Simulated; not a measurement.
# Si5H8O14 at 3 levels of theory: results, times and hardware

Si5H8O14 has 27 atoms, and is taken here as neutral and with spin multiplicity 3, which need not be its ground state. A run at the PBE0-D4/def2-TZVP level (667 basis functions) took 24 s, on one NVIDIA H100 GPU and 2 threads of an AMD EPYC 7R13 (Zen 3). Every run below took under a minute.

Neighbour distances: Si–Si 2.40 to 2.41 Å, Si–O 1.63 to 1.75 Å, O–H 0.97 to 1.00 Å. No bond of normal length joins Si4H4O10 and SiH4O4, which come within 1.75 Å. Single points, computed with an electronic-structure code. Settings: no search from other starts. Each run used one NVIDIA H100 GPU and 2 threads of an AMD EPYC 7R13 (Zen 3).

| Method | Basis | Energy (hartree) | Dipole (D) | Wall time | Notes |
| --- | --- | --- | --- | --- | --- |
| LDA | def2-SVP (326 functions) | −2491.64985 | 1.66 | 11 s | restricted open-shell; also forces |
| PBE-D4 | def2-TZVP (667 functions) | −2504.93183 | – | 17 s | unrestricted; density fitting; started from an earlier run |
| PBE0-D4 | def2-TZVP (667 functions) | −2504.99204 | – | 24 s | unrestricted; density fitting |

No ratio to PBE-D4/def2-TZVP is drawn for PBE0-D4/def2-TZVP, since the runs differ in settings.

The PBE0-D4/def2-TZVP run was launched with `dft run in.yaml --threads 2 --pin off --events-out ev --progress --plain --max-ram 32768MiB --backend cuda --devices 0, --max-vram 18GiB`.

Times are wall-clock times, each measured once on a shared host, where other jobs can slow it. Other jobs may have used the GPU too. The times of the program are those of a development build of December 2026. Results belong to these settings; their convergence is not shown here.
